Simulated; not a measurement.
# What PBE and PBE0 cost for Al6Ge

Al6Ge has 7 atoms, and is taken here as neutral and with spin multiplicity 3, which need not be its ground state. A run at the PBE0-D4/def2-TZVP level (270 basis functions) took 2.1 min, on 4 threads of an Arm Neoverse V2. Every run below took under five minutes.

Neighbour distances: Al–Ge 2.61 Å, Al–Al 2.60 to 2.86 Å. Single points, run with an electronic-structure code. Settings: def2-TZVP (270 functions); unrestricted; no search from other starts. Each run used 4 threads of an Arm Neoverse V2.
- PBE-D4 (started from an earlier run): 30 s; energy −3530.57485 hartree
- r²SCAN-D4 (started from an earlier run): 82 s; energy −3531.49240 hartree
- PBE0-D4: 2.1 min; energy −3530.73092 hartree

No ratio to PBE-D4 is drawn for r²SCAN-D4 or PBE0-D4, because of different settings or a start from an earlier run.

The PBE0-D4 run was launched with `dft run in.yaml --threads 4 --pin off --events-out ev --progress --plain --max-ram 4787MiB`.

Times are wall-clock times, each measured once on a shared host, where other jobs can slow it. The program was a development build of December 2026, and later builds may differ in speed. The results hold for the settings shown, and need not be converged.
